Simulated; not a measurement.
# What BLYP and CCSD(T) cost for C2H6AlFS

C2H6AlFS has 11 atoms, and is taken here as neutral and with spin multiplicity 1. A run at the CCSD(T)/def2-TZVPP level (261 basis functions) finished in 2.8 min, on 4 threads of an Arm Neoverse V1.

Neighbour distances include: Al–S 2.59 Å, C–S 1.85 Å, Al–C 1.95 to 1.97 Å, C–F 1.37 Å. Single points, run with an electronic-structure code. Each one ran with 4 threads of an Arm Neoverse V1.

| Method | Basis | Energy (hartree) | Correlation energy (hartree) | HOMO–LUMO gap (eV) | Dipole (D) | Wall time | Notes |
| --- | --- | --- | --- | --- | --- | --- | --- |
| BLYP-D4 | def2-TZVPP (261 functions) | −820.33813 | – | 4.75 | – | 2.3 s |  |
| revPBE-D4 | def2-TZVPP (261 functions) | −820.21457 | – | 4.80 | – | 2.3 s |  |
| B97M-V | def2-TZVPP (261 functions) | −820.18204 | – | 5.27 | – | 10 s |  |
| r²SCAN-D4 | def2-TZVPP (261 functions) | −820.23122 | – | 5.33 | 0.66 | 5.5 s | also forces |
| HSE06-D4 | def2-TZVPP (261 functions) | −819.90977 | – | 6.03 | – | 3.8 s |  |
| PBE0-D4 | def2-TZVPP (261 functions) | −819.93258 | – | 6.80 | – | 3.5 s |  |
| r²SCAN0-D4 | def2-TZVPP (261 functions) | −820.20016 | – | 7.17 | – | 6.5 s |  |
| PBE-QIDH | def2-TZVPP (261 functions) | −819.72642 | – | – | – | 6.5 s | 13 frozen orbitals |
| MP2 | def2-QZVPP (491 functions) | −819.14599 | −0.92728 | – | – | 25 s | 13 frozen orbitals |
| RPA@PBE | def2-TZVPP (261 functions) | −819.55614 | −1.42747 | – | – | 6.0 s | 13 frozen orbitals |
| CCSD(T) | def2-TZVPP (261 functions) | −819.13562 | −0.94338 | – | – | 2.8 min | 13 frozen orbitals |

With matching settings and hardware, PBE-QIDH/def2-TZVPP took about 2.8 times as long as BLYP-D4/def2-TZVPP, RPA@PBE/def2-TZVPP about 2.6 times and CCSD(T)/def2-TZVPP about 72 times. No ratio to BLYP-D4/def2-TZVPP is drawn for r²SCAN-D4/def2-TZVPP or MP2/def2-QZVPP, since the runs differ in settings.

The CCSD(T)/def2-TZVPP run was launched with `dft run in.yaml --threads 4 --pin off --events-out ev --progress --plain --max-ram 10444MiB`.

Each time is the wall time of a single run on a host shared with other jobs, which makes it rough. The times of the program are those of a development build of December 2026. Unless noted, its times include a search for a lower state from other starts. Results belong to these settings; their convergence is not shown here.
